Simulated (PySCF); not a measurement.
# How long does PBE0 take for C7H13NSi?

C7H13NSi (SMILES C=C([SiH2]N=CC)C1CC1) has 22 atoms, and is taken here as neutral and with spin multiplicity 1. An NMR calculation at the PBE0/pcSseg-1 level (225 basis functions) finished in 87 s in PySCF, on 1 thread of an Arm Neoverse N1. Every run below took under five minutes.

Neighbour distances include: Si–N 1.75 Å, Si–C 1.88 Å, C–N 1.27 Å, C–C 1.34 to 1.51 Å. NMR calculations, computed with PySCF 2.14.0 (with in-house routines). Settings: pcSseg-1 (225 functions); density fitting. Each one ran with 1 thread of an Arm Neoverse N1.
- PBE0 (continuum solvent, tetrahydrofuran): 87 s; mean C shielding 105.4 ppm, mean H shielding 28.00 ppm, HOMO–LUMO gap 6.47 eV
- ωB97X-D: 1.8 min; mean C shielding 106.4 ppm, mean H shielding 28.23 ppm, HOMO–LUMO gap 10.00 eV

No ratio is drawn from the two times, since the runs differ in settings.

Each time is the wall time of a single run on a host shared with other jobs, which makes it rough. Results belong to these settings; their convergence is not shown here.
